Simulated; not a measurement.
# How long does r²SCAN take for Cu16AsO7?

The system is a supercell of composition Cu16AsO7 with a charge of −1 per cell. A run at the r²SCAN level (24 atoms, 3×3×3 k mesh) took 80 s, on 1 thread of an AMD EPYC 7R43 (Zen 3). Every run below took under five minutes.

Starting cell: 24 atoms, edges of 7.379 Å, angles of 109.5°, 12.88 Å³ per atom. Relaxation of the atoms, computed with an electronic-structure code. Further output: populations and field gradients. Settings: plane waves to 420 eV with PAW; a 3×3×3 k mesh; no spin polarisation. PBE took 3.3 min on 1 thread of an AMD EPYC 7R43 (Zen 3). Result: gap 0.73 eV.

Cell: 24 atoms, edges of 7.379 Å, angles of 109.5°, 12.88 Å³ per atom. Its atoms' positions may differ from those above. Single point with forces, stress, populations, fields on a grid and field gradients, run with an electronic-structure code. Settings: plane waves to 500 eV with PAW; a 3×3×3 k mesh; no spin polarisation. r²SCAN took 80 s on 1 thread of an AMD EPYC 7R43 (Zen 3). Result: gap 0.96 eV, largest force 0.076 eV/Å.

The r²SCAN run was launched with `dft run input.yaml --threads 1 --pin off --max-ram 3072MiB --backend cpu --events-out ev --progress --plain --runs-dir out`.

Each time is the wall time of a single run on a host shared with other jobs, which makes it rough. The program was a development build of December 2026, and later builds may differ in speed. Gaps lie between the cell's highest filled and lowest empty level on the k mesh. Results belong to these settings; their convergence is not shown here.
